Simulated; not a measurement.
# What PBE0 and CCSD(T) cost for AuNS

AuNS (SMILES N#[S][Au]) has 3 atoms, and is taken here as neutral and with spin multiplicity 1. A run at the CCSD(T)/def2-TZVPP level (129 basis functions) needed 76 s, on 1 thread of an AMD EPYC (Zen 3). Every run below took under five minutes.

Neighbour distances: Au–S 2.31 Å, N–S 1.49 Å. Single points, computed with an electronic-structure code. Settings: core potential. Hardware for each run: 1 thread of an AMD EPYC (Zen 3).

| Method | Basis | Energy (hartree) | Correlation energy (hartree) | HOMO–LUMO gap (eV) | Dipole (D) | Wall time | Notes |
| --- | --- | --- | --- | --- | --- | --- | --- |
| PBE0 | def2-TZVPD (126 functions) | −588.44895 | – | 2.94 | 1.94 | 11 s | also forces |
| CCSD(T) | def2-TZVPP (129 functions) | −587.73452 | −1.01823 | – | – | 76 s | 6 frozen orbitals |

No cost ratio is given, since the runs differ in settings. The T1 diagnostic reaches 0.052, so coupled cluster is less dependable here than usual.

The CCSD(T)/def2-TZVPP run was launched with `dft run input.yaml --threads 1 --pin off --max-ram 2610MiB --events-out events.jsonl --progress --plain --runs-dir runs`.

Times are wall-clock times, each measured once on a host shared with other jobs, which makes it rough. The times of the program are those of a development build of December 2026. Unless noted, its times include a search for a lower state from other starts. Results belong to these settings; their convergence is not shown here.
